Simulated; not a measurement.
# What r²SCAN and CCSD(T) cost for CH7NSSi3

CH7NSSi3 (SMILES N#C[SiH](S)[SiH2][SiH3]) has 13 atoms, and is taken here as neutral and with spin multiplicity 1. A run at the CCSD(T)/def2-SVP level (135 basis functions) finished in 42 s, on 2 threads of an AMD EPYC (Zen 3).

Neighbour distances include: Si–S 2.15 Å, Si–Si 2.35 Å, Si–C 1.87 Å, C–N 1.16 Å. Single points, run with an electronic-structure code. Each run used 2 threads of an AMD EPYC (Zen 3).

| Method | Basis | Energy (hartree) | Correlation energy (hartree) | Wall time | Notes |
| --- | --- | --- | --- | --- | --- |
| MP2 | def2-TZVPP (328 functions) | −1361.71418 | −0.88299 | 35 s | 22 frozen orbitals |
| CCSD(T) | def2-SVP (135 functions) | −1361.08174 | −0.80756 | 42 s | 22 frozen orbitals |

No ratio is drawn from the two times, since the runs differ in settings.

Another geometry was used too. Neighbour distances include: Si–S 2.18 Å, Si–Si 2.32 to 2.33 Å, Si–C 1.87 Å, C–N 1.15 Å. Single point, computed with an electronic-structure code. Settings: def2-SVP (135 functions); no search from other starts. r²SCAN-D4 took 7.5 s on 2 threads of an AMD EPYC (Zen 3). Result: energy −1363.11320 hartree, HOMO–LUMO gap 4.70 eV.

The CCSD(T)/def2-SVP run was launched with `dft run input.yaml --threads 2 --pin off --max-ram 5220MiB --events-out events.jsonl --progress --plain --runs-dir runs`.

Each time is the wall time of a single run on a host shared with other jobs, which makes it rough. The times of the program are those of a development build of December 2026. Unless noted, its times include a search for a lower state from other starts. Results belong to these settings; their convergence is not shown here.
